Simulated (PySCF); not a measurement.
# What revPBE and PBE0 cost for C4HClF4O

C4HClF4O (SMILES O=C(C(Cl)=CF)C(F)(F)F) has 11 atoms, and is taken here as neutral and with spin multiplicity 1. An NMR calculation at the PBE0/pcSseg-1 level (182 basis functions) took 35 s in PySCF, on 1 thread of an Arm Neoverse V1. Every run below took under a minute.

Neighbour distances include: C–Cl 1.72 Å, C–F 1.31 to 1.34 Å, C–O 1.20 Å, C–C 1.35 to 1.56 Å. NMR calculations with field gradients, run with PySCF 2.14.0 (with in-house routines). Settings: density fitting. Each run used 1 thread of an Arm Neoverse V1.
- revPBE (pcSseg-0, 96 functions; continuum solvent, cyclohexane; also a triplet excitation): 11 s; mean C shielding 29.3 ppm, mean H shielding 25.30 ppm, HOMO–LUMO gap 3.10 eV
- PBE0 (pcSseg-1, 182 functions): 35 s; mean C shielding 36.1 ppm, mean H shielding 24.15 ppm, HOMO–LUMO gap 5.35 eV

No ratio is drawn from the two times, since the runs differ in settings.

Each time is the wall time of a single run on a host shared with other jobs, which makes it rough. Results belong to these settings; their convergence is not shown here.
